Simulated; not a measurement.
# Timings for C3H4N2OS: r²SCAN, CCSD(T) and more

C3H4N2OS (SMILES COc1cnsn1) has 11 atoms, and is taken here as neutral and with spin multiplicity 1. A run at the CCSD(T)/def2-SVP level (122 basis functions) finished in 17 s, on 2 threads of an Intel Xeon at 2.7 GHz. Every run below took under a minute.

Neighbour distances include: N–S 1.65 Å, C–O 1.33 to 1.41 Å, C–N 1.31 Å, C–C 1.44 Å. Single points, run with an electronic-structure code. Each one ran with 2 threads of an Intel Xeon at 2.7 GHz.

| Method | Basis | Energy (hartree) | Correlation energy (hartree) | Wall time | Notes |
| --- | --- | --- | --- | --- | --- |
| MP2 | def2-TZVPP (284 functions) | −698.60557 | −1.28823 | 11 s | 11 frozen orbitals |
| CCSD(T) | def2-SVP (122 functions) | −697.92650 | −1.11024 | 17 s | 11 frozen orbitals |

No ratio is drawn from the two times, since the runs differ in settings.

Another geometry was used too. Neighbour distances include: N–S 1.62 to 1.63 Å, C–O 1.33 to 1.42 Å, C–N 1.31 to 1.32 Å, C–C 1.43 Å. Single point, computed with an electronic-structure code. Settings: def2-SVP (122 functions); no search from other starts. r²SCAN-D4 took 2.5 s on 2 threads of an Intel Xeon at 2.7 GHz. Result: energy −699.07558 hartree.

The CCSD(T)/def2-SVP run was launched with `dft run input.yaml --threads 2 --pin off --max-ram 4350MiB --events-out events.jsonl --progress --plain --runs-dir runs`.

Times are wall-clock times, each measured once on a shared host, where other jobs can slow it. The times of the program are those of a development build of December 2026. Unless noted, its times include a search for a lower state from other starts. Results belong to these settings; their convergence is not shown here.
